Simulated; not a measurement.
# The cost of calculations on Al2NH

Al2NH has 4 atoms, and is taken here as neutral and with spin multiplicity 1. A run at the BCCD(T)/STO-3G level (24 basis functions) finished in 2.8 s, on 1 thread of an Arm Neoverse V1. Every run below took under a minute.

Neighbour distances: Al–Al 2.59 Å, Al–N 1.75 Å, Al–H 1.60 Å. Single points, computed with an electronic-structure code. Hardware for each run: 1 thread of an Arm Neoverse V1.

| Method | Basis | Energy (hartree) | Correlation energy (hartree) | Dipole (D) | Wall time | Notes |
| --- | --- | --- | --- | --- | --- | --- |
| PBE | cc-pVDZ (55 functions) | −539.71335 | – | – | 16 s | unrestricted |
| B97M-V | cc-pVDZ (55 functions) | −539.92345 | – | – | 54 s | unrestricted |
| r²SCAN | cc-pVDZ (55 functions) | −539.96265 | – | 4.33 | 35 s | unrestricted; also forces |
| HF | cc-pVDZ (55 functions) | −538.74887 | – | – | 7.5 s | unrestricted |
| B3LYP | cc-pVDZ (55 functions) | −540.08499 | – | – | 13 s | unrestricted |
| BHLYP | cc-pVDZ (55 functions) | −540.01156 | – | – | 15 s | unrestricted |
| PBE0 | cc-pVDZ (55 functions) | −539.75035 | – | 4.47 | 15 s | unrestricted; also forces |
| B2PLYP | cc-pVDZ (55 functions) | −539.74551 | – | – | 18 s | 11 frozen orbitals; unrestricted |
| RPA@PBE | cc-pVDZ (55 functions) | −539.14659 | −0.47454 | – | 24 s | 11 frozen orbitals; unrestricted |
| MRCISD+Q(8,8) | cc-pVDZ (55 functions) | −539.00486 | – | – | 25 s | frozen core |
| BCCD(T) | STO-3G (24 functions) | −532.27925 | −0.14727 | – | 2.8 s | no frozen orbitals; unrestricted; no search from other starts |

No ratio to PBE/cc-pVDZ is drawn for the higher levels, because of different settings or searches for a lower state. ⟨S²⟩ of the unrestricted determinant reaches 1.87, against 0.00 for a pure spin state. The T1 diagnostic reaches 0.081, so coupled cluster is less dependable here than usual.

The BCCD(T)/STO-3G run was launched with `dft run in.yaml --threads 1 --pin off --events-out ev --progress --plain --max-ram 2393MiB`.

Each time is the wall time of a single run on a host shared with other jobs, which makes it rough. The times of the program are those of a development build of December 2026. Unless noted, its times include a search for a lower state from other starts. The results hold for the settings shown, and need not be converged.
